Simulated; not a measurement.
# The cost of calculations on GaGeSiHCl

GaGeSiHCl (SMILES [Cl][Ga]1[Si+]=[GeH]1) has 5 atoms, and is taken here with a charge of +1 and with spin multiplicity 1. A run at the CCSD(T)/def2-SVP level (105 basis functions) took 12 s, on 1 thread of an Intel Xeon 6975P-C (Granite Rapids).

Neighbour distances include: Ga–Ge 2.66 Å, Ga–Cl 2.08 Å, Ge–Si 2.18 Å, Ga–Si 2.35 Å. Single points, computed with an electronic-structure code. Hardware for each run: 1 thread of an Intel Xeon 6975P-C (Granite Rapids).
- MP2 (def2-TZVPP, 194 functions; 28 frozen orbitals): 8.7 s; energy −4748.14149 hartree, correlation energy −0.73778 hartree
- CCSD(T) (def2-SVP, 105 functions; 28 frozen orbitals): 12 s; energy −4747.30525 hartree, correlation energy −0.67405 hartree

No ratio is drawn from the two times, since the runs differ in settings.

The CCSD(T)/def2-SVP run was launched with `dft run input.yaml --threads 1 --pin off --max-ram 2610MiB --events-out events.jsonl --progress --plain --runs-dir runs`.

Each time is the wall time of a single run on a shared host, where other jobs can slow it. The program was a development build of December 2026, and later builds may differ in speed. Unless noted, its times include a search for a lower state from other starts. The results hold for the settings shown, and need not be converged.
